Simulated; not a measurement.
CH5AlB at 6 levels of theory: results, times and hardware

CH5AlB has 8 atoms, and is taken here as neutral and with spin multiplicity 2. A run at the CCSD(T)/def2-TZVPP level (174 basis functions) took 87 s, on 2 threads of an Intel Xeon Platinum 8175M (Skylake). Every run below took under five minutes.

Neighbour distances include: Al–C 1.93 Å, Al–B 2.12 Å, Al–H 1.60 Å, C–H 1.09 Å. Single points, computed with an electronic-structure code. Settings: def2-TZVPP (174 functions); unrestricted. Each one ran with 2 threads of an Intel Xeon Platinum 8175M (Skylake).

Method     Energy (hartree)  Correlation energy (hartree)  Wall time  Notes
PBE-D4     −308.05545        –                             6.0 s
r²SCAN-D4  −308.23026        –                             9.5 s
B3LYP-D4   −308.34649        –                             6.5 s
PBE0-D4    −308.09847        –                             6.5 s
ωB97M-V    −308.23589        –                             14 s
CCSD(T)    −307.70149        −0.37807                      87 s       7 frozen orbitals

No ratio to PBE-D4 is drawn for the higher levels, because of different settings or searches for a lower state.

The CCSD(T) run was launched with:
    dft run in.yaml --threads 2 --pin off --events-out ev --progress --plain --max-ram 4352MiB

Times are wall-clock times, each measured once on a host shared with other jobs, which makes it rough. The program was a development build of December 2026, and later builds may differ in speed. Unless noted, its times include a search for a lower state from other starts. The results hold for the settings shown, and need not be converged.
